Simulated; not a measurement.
# The cost of calculations on CHGeNaSi

CHGeNaSi has 5 atoms, and is taken here as neutral and with spin multiplicity 1. A run at the r²SCAN-D4/def2-SVP level (84 basis functions) finished in 3.0 s, on 2 threads of an Intel Xeon at 2.5 GHz (Skylake/Cascade Lake). Every run below took under ten seconds.

Neighbour distances include: Na–Ge 3.53 Å, Ge–C 1.78 Å, Na–Si 2.84 Å, Si–C 1.75 Å. Single points, run with an electronic-structure code. Each one ran with 2 threads of an Intel Xeon at 2.5 GHz (Skylake/Cascade Lake).

| Method | Basis | Energy (hartree) | Wall time | Notes |
| --- | --- | --- | --- | --- |
| r²SCAN-D4 | def2-SVP (84 functions) | −2566.81599 | 3.0 s | no search from other starts |
| HF | STO-3G (42 functions) | −2534.91168 | 0.60 s |  |

No cost ratio is given, since the runs differ in settings.

The r²SCAN-D4/def2-SVP run was launched with `dft run input.yaml --threads 2 --pin off --max-ram 4350MiB --events-out events.jsonl --progress --plain --runs-dir runs`.

Each time is the wall time of a single run on a shared host, where other jobs can slow it. The program was a development build of December 2026, and later builds may differ in speed. Unless noted, its times include a search for a lower state from other starts. The results hold for the settings shown, and need not be converged.
